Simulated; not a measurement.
# C10H30Si4 at 2 levels of theory: results, times and hardware

C10H30Si4 has 44 atoms, and is taken here with a charge of −1 and with spin multiplicity 2. A run at the PBE0-D4/def2-TZVP level (638 basis functions) finished in 24 s, on one NVIDIA H100 GPU and 2 threads of an AMD EPYC 7R13 (Zen 3). Every run below took under a minute.

Neighbour distances: Si–Si 2.36 Å, Si–C 1.90 to 1.91 Å, C–H 1.11 Å. Single points, run with an electronic-structure code. Settings: def2-TZVP (638 functions); unrestricted; no search from other starts; density fitting. Hardware for each run: one NVIDIA H100 GPU and 2 threads of an AMD EPYC 7R13 (Zen 3).

| Method | Energy (hartree) | Wall time | Notes |
| --- | --- | --- | --- |
| PBE-D4 | −1556.23546 | 18 s | started from an earlier run |
| PBE0-D4 | −1556.42254 | 24 s |  |

No cost ratio is given, since the runs differ in settings. The highest filled level lies above zero in at least one run, where the extra charge is then held only by the finite basis.

The PBE0-D4 run was launched with `dft run in.yaml --threads 2 --pin off --events-out ev --progress --plain --max-ram 32768MiB --backend cuda --devices 0, --max-vram 18GiB`.

Times are wall-clock times, each measured once on a shared host, where other jobs can slow it. Other jobs may have used the GPU too. The times of the program are those of a development build of December 2026. The results hold for the settings shown, and need not be converged.
